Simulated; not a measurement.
# The cost of calculations on Pb2TeSe

The system is a crystal of composition Pb2TeSe. A run at the HSE06 level (16 atoms, 4×4×2 k mesh) finished in 22 min, on 8 threads of an Intel Xeon at 2.7 GHz.

Starting cell: 16 atoms, space group C2/m, edges of 7.791, 7.791 and 8.997 Å, angles of 90°, 106.8° and 99.6°, 32.18 Å³ per atom. Relaxations of cell and atoms, run with an electronic-structure code. Settings: no spin polarisation. Each one ran with 4 threads of an Intel Xeon at 2.7 GHz.
- LDA-D3(BJ) (plane waves to 420 eV with PAW; 6×6×4 mesh): 16 min; relaxed volume 28.68 Å³/atom, gap 0.18 eV
- PBEsol (plane waves to 420 eV with PAW; 6×6×4 mesh): 20 min; relaxed volume 30.80 Å³/atom, gap 0.40 eV
- r²SCAN+rVV10 (plane waves to 500 eV with PAW; 4×4×4 mesh): 13 min; relaxed volume 31.45 Å³/atom, gap 0.78 eV

No ratio to LDA-D3(BJ) is drawn for r²SCAN+rVV10, since the runs differ in settings.

Another cell: 16 atoms, space group C2/m, edges of 7.689, 7.660 and 8.869 Å, angles of 90°, 106.8° and 99.5°, 30.80 Å³ per atom. Single points with forces, stress and bands on a path, run with an electronic-structure code. Settings: plane waves to 420 eV with PAW; no spin polarisation.
- PBEsol (6×6×4 mesh): 3.3 min on 4 threads of an Intel Xeon at 2.7 GHz; gap 0.40 eV, pressure 0.0 GPa, largest force 0.000 eV/Å
- HSE06 (4×4×2 mesh): 22 min on 8 threads of an Intel Xeon at 2.7 GHz; gap 0.86 eV, pressure 1.7 GPa, largest force 0.026 eV/Å

No ratio is drawn from the two times, since the runs differ in hardware and settings.

The HSE06 run was launched with `dft run input.yaml --threads 8 --pin off --max-ram 20480MiB --backend cpu --events-out ev --progress --plain --runs-dir out`.

Each time is the wall time of a single run on a host shared with other jobs, which makes it rough. The times of the program are those of a development build of December 2026. Gaps are read on the k mesh, which can miss the band edges. Results belong to these settings; their convergence is not shown here.
